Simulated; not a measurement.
What r²SCAN and CCSD(T) cost for MgSiPBr

MgSiPBr (SMILES Br[Si]1=[P][Mg]1) has 4 atoms, and is taken here as neutral and with spin multiplicity 1. A run at the CCSD(T)/def2-TZVPP level (164 basis functions) needed 78 s, on 2 threads of an Arm Neoverse V1. Every run below took under five minutes.

Neighbour distances: Si–Br 2.34 Å, Si–P 2.19 Å, Mg–P 2.30 Å, Mg–Si 3.01 Å. Single points, run with an electronic-structure code. Hardware for each run: 2 threads of an Arm Neoverse V1.

Method     Basis                    Energy (hartree)  Wall time  Notes
r²SCAN-D4  def2-SVP (86 functions)  −3404.41401       2.1 s      no search from other starts
HF         STO-3G (45 functions)    −3364.20996       0.26 s

No cost ratio is given, since the runs differ in settings.

Another geometry was used too. Neighbour distances: Si–Br 2.26 Å, Si–P 2.16 Å, Mg–P 2.40 Å, Mg–Si 2.45 Å. Single point, run with an electronic-structure code. Settings: def2-TZVPP (164 functions). CCSD(T) (20 frozen orbitals) took 78 s on 2 threads of an Arm Neoverse V1. Result: energy −3402.49022 hartree, correlation energy −0.78495 hartree.

The CCSD(T)/def2-TZVPP run was launched with:
    dft run input.yaml --threads 2 --pin off --max-ram 4350MiB --events-out events.jsonl --progress --plain --runs-dir runs

Each time is the wall time of a single run on a shared host, where other jobs can slow it. The times of the program are those of a development build of December 2026. Unless noted, its times include a search for a lower state from other starts. Results belong to these settings; their convergence is not shown here.
